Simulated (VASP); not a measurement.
# How long does r²SCAN take for NiOF?

The system is a periodic cell of composition NiOF. A run at the r²SCAN+U level (3 atoms, 3×3×2 k mesh) finished in 47 s in VASP, with 1 MPI rank on an Intel Xeon Platinum 8488C (Sapphire Rapids). Every run below took under a minute.

Cell: 3 atoms, space group P1, edges of 2.877, 2.797 and 4.773 Å, angles of 89°, 90.2° and 119.7°, 11.13 Å³ per atom. Single points with forces, stress and populations, computed with VASP 6.6.1. Settings: a 3×3×2 k mesh; spin-polarised. Each run used 1 MPI rank on an Intel Xeon Platinum 8488C (Sapphire Rapids).
- PBE+U (plane waves to 600 eV with PAW (F, Ni, O); U = 6 eV on Ni; also fields on a grid): 18 s; no gap, pressure −2.9 GPa, largest force 1.435 eV/Å, net moment 1.00 μB
- r²SCAN+U (plane waves to 660 eV with PAW (F, Ni, O); U = 6 eV on Ni): 47 s; no gap, pressure −5.5 GPa, largest force 1.411 eV/Å, net moment 1.00 μB

No ratio is drawn from the two times, since the runs differ in settings. The forces show that the atoms are well away from equilibrium. The time of r²SCAN+U includes a first step with PBE, which took 15 s.

Each step of the r²SCAN+U run was launched with `mpirun -np 1 vasp_std > vasp.out`.

Times are wall-clock times, each measured once on a shared host, where other jobs can slow it. The 3×3×2 mesh is coarse, and a denser one would cost more. The results hold for the settings shown, and need not be converged.
